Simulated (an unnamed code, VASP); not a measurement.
# How long does HSE06 take for MgSnP2?

The system is a crystal of composition MgSnP2. A run at the HSE06 level (8 atoms, 4×4×4 k mesh) finished in 1.9 min in the unnamed code, on one NVIDIA H100 GPU and 2 threads of an AMD EPYC 7R13 (Zen 3).

Cell: 8 atoms, space group R3m, edges of 13.369 Å, angles of 18.1°, 25.29 Å³ per atom. Single points with forces and stress, computed with the unnamed code. Settings: no spin polarisation.

| Method | Basis | k mesh | Gap (eV) | Pressure (GPa) | Largest force (eV/Å) | Wall time | Hardware | Notes |
| --- | --- | --- | --- | --- | --- | --- | --- | --- |
| PBE | PAW, 420 eV | 8×8×8 | none | 1.4 | 0.298 | 28 s | 2 threads, AMD EPYC 7R13 (Zen 3) | also bands on a path |
| r²SCAN | PAW, 500 eV | 6×6×6 | none | 0.0 | 0.003 | 34 s | 2 threads, Arm Neoverse V1 |  |
| HSE06 | PAW, 420 eV | 4×4×4 | none | −0.2 | 0.255 | 1.9 min | 1 × NVIDIA H100 + 2 threads, AMD EPYC 7R13 (Zen 3) | also bands on a path |

No ratio to PBE is drawn for r²SCAN or HSE06, since the runs differ in hardware and settings.

Starting cell: 4 atoms, space group R3m, edges of 7.229 Å, angles of 33.6°, 25.70 Å³ per atom. Relaxation of cell and atoms, computed with VASP 6.6.1. Settings: plane waves to 660 eV with PAW (Mg, P, Sn_d); a 6×6×6 k mesh; no spin polarisation; r²SCAN. Result: relaxed volume 25.05 Å³/atom, gap 0.04 eV.

r²SCAN includes a first relaxation with PBE.

Starting cell: 4 atoms, space group R3m, edges of 7.185 Å, angles of 33.5°, 25.12 Å³ per atom. Relaxation of cell and atoms, computed with the unnamed code. Further output: fields on a grid. Settings: plane waves to 420 eV with PAW; a 4×4×4 k mesh; no spin polarisation. HSE06 took 6.6 min on 2 threads of an Arm Neoverse N1. Result: relaxed volume 25.05 Å³/atom, gap 0.42 eV.

The HSE06 (relaxation) run was launched with `dft run input.yaml --threads 2 --pin off --max-ram 2211MiB --backend cpu --events-out ev --progress --plain --runs-dir out`.

Each time is the wall time of a single run on a shared host, where other jobs can slow it. Other jobs may have used the GPU too. The unnamed code was a development build of December 2026, and later builds may differ in speed. Gaps are read on the k mesh, which can miss the band edges. The results hold for the settings shown, and need not be converged.
